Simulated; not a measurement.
# CH5OSSn at 8 levels of theory: results, times and hardware

CH5OSSn (SMILES C[O][SnH][SH]) has 9 atoms, and is taken here as neutral and with spin multiplicity 2. A run at the CCSD(T)/def2-TZVPP level (224 basis functions) took 17 s, on one NVIDIA H100 GPU and 2 threads of an AMD EPYC 7R13 (Zen 3). Every run below took under a minute.

Neighbour distances include: Sn–S 2.41 Å, Sn–O 1.98 Å, C–O 1.40 Å, Sn–H 1.75 Å. Single points, computed with an electronic-structure code. Settings: unrestricted; core potential.

| Method | Basis | Energy (hartree) | Correlation energy (hartree) | Dipole (D) | Wall time | Hardware | Notes |
| --- | --- | --- | --- | --- | --- | --- | --- |
| PBE-D4 | def2-TZVPP (224 functions) | −728.58754 | – | 1.73 | 8.0 s | 2 threads, AMD EPYC 7R13 (Zen 3) | also forces |
| r²SCAN-D4 | def2-TZVPP (224 functions) | −728.88540 | – | 1.84 | 13 s | 2 threads, AMD EPYC 7R13 (Zen 3) | also forces |
| B3LYP-D4 | def2-TZVPP (224 functions) | −728.99815 | – | 1.85 | 11 s | 2 threads, AMD EPYC 7R13 (Zen 3) | also forces |
| PBE0-D4 | def2-TZVPP (224 functions) | −728.63049 | – | – | 11 s | 2 threads, AMD EPYC 7R13 (Zen 3) |  |
| ωB97M-V | def2-TZVPP (224 functions) | −728.76555 | – | 1.96 | 28 s | 2 threads, AMD EPYC 7R13 (Zen 3) | also forces |
| B2PLYP | def2-TZVPP (224 functions) | −728.46372 | – | – | 14 s | 2 threads, AMD EPYC 7R13 (Zen 3) | 11 frozen orbitals |
| MP2 | def2-QZVPP (416 functions) | −727.76523 | −1.15803 | – | 13 s | 1 × NVIDIA H100 + 2 threads, AMD EPYC 7R13 (Zen 3) | 11 frozen orbitals |
| CCSD(T) | def2-TZVPP (224 functions) | −727.55319 | −0.96545 | – | 17 s | 1 × NVIDIA H100 + 2 threads, AMD EPYC 7R13 (Zen 3) | 11 frozen orbitals |

No ratio to PBE-D4/def2-TZVPP is drawn for the higher levels, because of different hardware or settings or searches for a lower state. A busy host probably lengthened the runs of MP2/def2-QZVPP and CCSD(T)/def2-TZVPP.

Neighbour distances at the start include: Sn–S 2.49 Å, Sn–O 2.09 Å, C–O 1.39 Å, Sn–H 2.08 Å. Geometry optimisation, run with an electronic-structure code. Settings: def2-TZVP (179 functions); unrestricted; core potential. PBE0-D4 took 48 s on one NVIDIA H100 GPU and 2 threads of an AMD EPYC 7R13 (Zen 3). Result: energy −728.62862 hartree, dipole 1.90 D.

The CCSD(T)/def2-TZVPP run was launched with `dft run in.yaml --threads 2 --pin off --events-out ev --progress --plain --max-ram 32768MiB --backend cuda --devices 0, --max-vram 18GiB`.

Each time is the wall time of a single run on a shared host, where other jobs can slow it. Other jobs may have used the GPU too. The program was a development build of December 2026, and later builds may differ in speed. Unless noted, its times include a search for a lower state from other starts. Results belong to these settings; their convergence is not shown here.
